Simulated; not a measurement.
# Ga32Al31GeN64 at 2 levels of theory: results, times and hardware

The system is a supercell of composition Ga32Al31GeN64 with a charge of +1 per cell. A relaxation of the atoms at the HSE06 level (128 atoms, 1×1×1 k mesh) took 6.9 min, on 16 threads of an Intel Xeon Platinum 8259CL (Cascade Lake). Every run below took under ten minutes.

Starting cell: 128 atoms, edges of 12.602, 12.602 and 10.165 Å, angles of 90°, 90° and 120°, 10.92 Å³ per atom. Relaxation of the atoms, computed with an electronic-structure code. Further output: field gradients. Settings: plane waves to 420 eV with PAW; a 1×1×1 k mesh; no spin polarisation. HSE06 took 6.9 min on 16 threads of an Intel Xeon Platinum 8259CL (Cascade Lake). Result: gap 4.24 eV.

Starting cell: 128 atoms, edges of 12.602, 12.602 and 10.165 Å, angles of 90°, 90° and 120°, 10.92 Å³ per atom. Its atoms' positions may differ from those above. Relaxation of the atoms, computed with an electronic-structure code. Further output: field gradients. Settings: plane waves to 420 eV with PAW; a 1×1×1 k mesh; no spin polarisation. PBE took 49 s on 8 threads of an Intel Xeon Platinum 8259CL (Cascade Lake). Result: gap 2.87 eV.

The HSE06 run was launched with `dft run input.yaml --threads 16 --pin off --max-ram 45056MiB --backend cpu --events-out ev --progress --plain --runs-dir out`.

Each time is the wall time of a single run on a shared host, where other jobs can slow it. The program was a development build of December 2026, and later builds may differ in speed. Gaps lie between the cell's highest filled and lowest empty level on the k mesh. The results hold for the settings shown, and need not be converged.
